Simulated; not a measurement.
# C3H8AlGeN at 3 levels of theory: results, times and hardware

C3H8AlGeN (SMILES N#C[CH2][AlH][CH2][GeH3]) has 14 atoms, and is taken here as neutral and with spin multiplicity 1. A run at the CCSD(T)/def2-SVP level (146 basis functions) finished in 55 s, on 2 threads of an Intel Xeon at 2.7 GHz.

Neighbour distances include: Ge–C 1.98 Å, Al–C 1.95 to 2.00 Å, C–N 1.16 Å, C–C 1.45 Å. Single points, run with an electronic-structure code. Each one ran with 2 threads of an Intel Xeon at 2.7 GHz.

| Method | Basis | Energy (hartree) | Correlation energy (hartree) | Wall time | Notes |
| --- | --- | --- | --- | --- | --- |
| MP2 | def2-TZVPP (326 functions) | −2491.08784 | −1.02530 | 27 s | 18 frozen orbitals |
| CCSD(T) | def2-SVP (146 functions) | −2490.45935 | −0.94054 | 55 s | 18 frozen orbitals |

No ratio is drawn from the two times, since the runs differ in settings.

Another geometry was used too. Neighbour distances include: Ge–C 2.00 Å, Al–C 1.97 to 2.03 Å, C–N 1.15 Å, C–C 1.43 Å. Single point, run with an electronic-structure code. Settings: def2-SVP (146 functions); no search from other starts. r²SCAN-D4 took 4.8 s on 2 threads of an Intel Xeon at 2.7 GHz. Result: energy −2492.68405 hartree, HOMO–LUMO gap 4.87 eV.

The CCSD(T)/def2-SVP run was launched with `dft run input.yaml --threads 2 --pin off --max-ram 5220MiB --events-out events.jsonl --progress --plain --runs-dir runs`.

Times are wall-clock times, each measured once on a shared host, where other jobs can slow it. The times of the program are those of a development build of December 2026. Unless noted, its times include a search for a lower state from other starts. The results hold for the settings shown, and need not be converged.
